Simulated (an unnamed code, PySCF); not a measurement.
# C2H7NOSi: results and run times by method

C2H7NOSi (SMILES C=NCO[SiH3]) has 12 atoms, and is taken here as neutral and with spin multiplicity 1. A run at the CCSD(T)/def2-TZVPP level (264 basis functions) finished in 2.4 min in the unnamed code, on 4 threads of an Arm Neoverse V2.

Neighbour distances include: Si–O 1.64 Å, C–O 1.41 Å, C–N 1.26 to 1.42 Å, Si–H 1.48 to 1.49 Å. Single points, computed with the unnamed code. Hardware for each run: 4 threads of an Arm Neoverse V2.

| Method | Basis | Energy (hartree) | Correlation energy (hartree) | HOMO–LUMO gap (eV) | Dipole (D) | Wall time | Notes |
| --- | --- | --- | --- | --- | --- | --- | --- |
| PBE-D4 | def2-TZVPP (264 functions) | −499.58055 | – | 4.73 | 0.82 | 2.0 s | also forces |
| r²SCAN-D4 | def2-TZVPP (264 functions) | −499.83800 | – | 5.28 | 0.83 | 3.9 s | also forces |
| B3LYP-D4 | def2-TZVPP (264 functions) | −500.02482 | – | 6.86 | 0.88 | 3.6 s | also forces |
| PBE0-D4 | def2-TZVPP (264 functions) | −499.62055 | – | 7.37 | – | 2.2 s |  |
| ωB97X-V | def2-TZVPP (264 functions) | −499.87012 | – | 12.17 | – | 6.5 s |  |
| B2PLYP | def2-TZVPP (264 functions) | −499.69708 | – | – | – | 4.4 s | 9 frozen orbitals |
| MP2 | def2-QZVPP (508 functions) | −499.13029 | −0.95464 | – | – | 22 s | 9 frozen orbitals |
| CCSD(T) | def2-TZVPP (264 functions) | −499.12832 | −0.97192 | – | – | 2.4 min | 9 frozen orbitals |

With matching settings and hardware, r²SCAN-D4/def2-TZVPP took about 1.9 times as long as PBE-D4/def2-TZVPP, and B3LYP-D4/def2-TZVPP about 1.8 times. No ratio to PBE-D4/def2-TZVPP is drawn for the other higher levels, since the runs differ in settings.

Another geometry was used too. Neighbour distances include: Si–O 1.67 Å, C–O 1.40 Å, C–N 1.26 to 1.42 Å, Si–H 1.49 to 1.50 Å. NMR calculations, run with PySCF 2.14.0 (with in-house routines). Settings: pcSseg-2 (285 functions); density fitting. Each one ran with 1 thread of an Arm Neoverse V1.

| Method | Mean C shielding (ppm) | Mean H shielding (ppm) | HOMO–LUMO gap (eV) |
| --- | --- | --- | --- |
| PBE | 57.1 | 25.14 | 4.68 |
| B3LYP | 57.4 | 25.54 | 6.78 |

The CCSD(T)/def2-TZVPP run was launched with `dft run in.yaml --threads 4 --pin off --events-out ev --progress --plain --max-ram 10444MiB`.

Times are wall-clock times, each measured once on a host shared with other jobs, which makes it rough. The unnamed code was a development build of December 2026, and later builds may differ in speed. Unless noted, its times include a search for a lower state from other starts. The results hold for the settings shown, and need not be converged.
